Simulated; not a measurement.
The cost of calculations on BN2H6

BN2H6 (SMILES NB[NH3+]) has 9 atoms, and is taken here with a charge of +1 and with spin multiplicity 3, which need not be its ground state. A run at the PBE0/def2-TZVPD level (165 basis functions) needed 6.6 s, on 1 thread of an Arm Neoverse V2. Every run below took under ten seconds.

Neighbour distances: B–N 1.36 to 1.56 Å, N–H 1.02 to 1.03 Å, B–H 1.20 Å. Single point, computed with an electronic-structure code. Settings: def2-TZVPD (165 functions); unrestricted. PBE0 took 6.6 s on 1 thread of an Arm Neoverse V2. Result: energy −137.45158 hartree.

Another geometry was used too. Neighbour distances: B–N 1.35 to 1.55 Å, N–H 1.01 to 1.02 Å, B–H 1.16 Å. Single point, run with an electronic-structure code. Settings: def2-SVP (72 functions); unrestricted; no search from other starts. r²SCAN-D4 took 2.3 s on 1 thread of an Arm Neoverse V2. Result: energy −137.37486 hartree.

The PBE0/def2-TZVPD run was launched with:
    dft run input.yaml --threads 1 --pin off --max-ram 2610MiB --events-out events.jsonl --progress --plain --runs-dir runs

Times are wall-clock times, each measured once on a host shared with other jobs, which makes it rough. The times of the program are those of a development build of December 2026. Unless noted, its times include a search for a lower state from other starts. The results hold for the settings shown, and need not be converged.
